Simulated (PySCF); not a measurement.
# C5H2FNO at 2 levels of theory: results, times and hardware

C5H2FNO (SMILES C#Cc1conc1F) has 10 atoms, and is taken here as neutral and with spin multiplicity 1. A run at the PBE0/def2-SVP level (122 basis functions) needed 17 s in PySCF, on 1 thread of an Intel Xeon at 2.5 GHz. Every run below took under a minute.

Neighbour distances include: N–O 1.35 Å, C–F 1.32 Å, C–O 1.34 Å, C–N 1.30 Å. NMR calculation, computed with PySCF 2.14.0 (with in-house routines). Settings: pcSseg-1 (146 functions); density fitting; continuum solvent, cyclohexane. ωB97X-D took 43 s on 1 thread of an Intel Xeon at 2.5 GHz. Result: mean C shielding 61.0 ppm, mean H shielding 25.85 ppm, HOMO–LUMO gap 9.98 eV.

The geometry is the same as above. Single point, run with PySCF 2.14.0 (with in-house routines). Settings: def2-SVP (122 functions); density fitting; continuum solvent, cyclohexane. PBE0 took 17 s on 1 thread of an Intel Xeon at 2.5 GHz. Result: energy −420.64098 hartree, HOMO–LUMO gap 6.45 eV, dipole 3.40 D.

Each time is the wall time of a single run on a host shared with other jobs, which makes it rough. Results belong to these settings; their convergence is not shown here.
